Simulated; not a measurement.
# GaN2H3IF: results and run times by method

GaN2H3IF has 8 atoms, and is taken here as neutral and with spin multiplicity 1. A run at the r²SCAN-D4/def2-SVP level (115 basis functions) took 2.3 s, on 2 threads of an Arm Neoverse V1.

Neighbour distances: Ga–F 1.89 Å, N–N 1.21 Å, I–H 1.57 Å, N–H 1.04 Å. No bond of normal length joins GaF, HI and N2H2, which come within 2.01 Å. Single points, run with an electronic-structure code. Each one ran with 2 threads of an Arm Neoverse V1.

| Method | Basis | Energy (hartree) | Wall time | Notes |
| --- | --- | --- | --- | --- |
| r²SCAN-D4 | def2-SVP (115 functions) | −2433.28537 | 2.3 s | no search from other starts; core potential |
| HF | STO-3G (63 functions) | −8958.66174 | 5.1 s |  |

No cost ratio is given, since the runs differ in settings.

The r²SCAN-D4/def2-SVP run was launched with `dft run input.yaml --threads 2 --pin off --max-ram 4350MiB --events-out events.jsonl --progress --plain --runs-dir runs`.

Times are wall-clock times, each measured once on a host shared with other jobs, which makes it rough. The program was a development build of December 2026, and later builds may differ in speed. Unless noted, its times include a search for a lower state from other starts. The results hold for the settings shown, and need not be converged.
